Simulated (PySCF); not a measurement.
# C6H6O3 at 2 levels of theory: results, times and hardware

C6H6O3 (SMILES O=CC(=C=CCO)C=O) has 15 atoms, and is taken here as neutral and with spin multiplicity 1. An NMR calculation at the B97-2/pcSseg-1 level (183 basis functions) finished in 23 s in PySCF, on 1 thread of an Intel Xeon Platinum 8488C (Sapphire Rapids). Every run below took under a minute.

Neighbour distances: C–O 1.20 to 1.41 Å, C–C 1.29 to 1.51 Å, O–H 0.96 Å, C–H 1.08 to 1.11 Å. NMR calculations, run with PySCF 2.14.0 (with in-house routines). Settings: pcSseg-1 (183 functions); density fitting. Hardware for each run: 1 thread of an Intel Xeon Platinum 8488C (Sapphire Rapids).
- BLYP (continuum solvent, water): 19 s; mean C shielding 25.4 ppm, mean H shielding 25.15 ppm, HOMO–LUMO gap 2.57 eV
- B97-2 (continuum solvent, benzene): 23 s; mean C shielding 37.2 ppm, mean H shielding 25.41 ppm, HOMO–LUMO gap 4.57 eV

No ratio is drawn from the two times, since the runs differ in settings.

Times are wall-clock times, each measured once on a host shared with other jobs, which makes it rough. The results hold for the settings shown, and need not be converged.
